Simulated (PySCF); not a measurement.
# Timings for C11H18F2O2: KT3 and PBE0

C11H18F2O2 (SMILES CCC(F)(CC(F)(CC)C(C)=O)C(C)=O) has 33 atoms, and is taken here as neutral and with spin multiplicity 1. A run at the PBE0/def2-SVP level (300 basis functions) finished in 56 s in PySCF, on 1 thread of an Intel Xeon Platinum 8375C (Ice Lake). Every run below took under five minutes.

Neighbour distances: C–F 1.39 to 1.40 Å, C–O 1.20 to 1.21 Å, C–C 1.49 to 1.54 Å, C–H 1.09 Å. Single point, computed with PySCF 2.14.0 (with in-house routines). Settings: def2-SVP (300 functions); density fitting. PBE0 took 56 s on 1 thread of an Intel Xeon Platinum 8375C (Ice Lake). Result: energy −778.71379 hartree, HOMO–LUMO gap 6.54 eV, dipole 2.07 D.

The geometry is the same as above. NMR calculation, computed with PySCF 2.14.0 (with in-house routines). Settings: 6-31G* (246 functions); density fitting. KT3 took 2.5 min on 1 thread of an Intel Xeon Platinum 8375C (Ice Lake). Result: mean C shielding 122.9 ppm, mean H shielding 30.77 ppm, HOMO–LUMO gap 4.02 eV.

Each time is the wall time of a single run on a shared host, where other jobs can slow it. The results hold for the settings shown, and need not be converged.
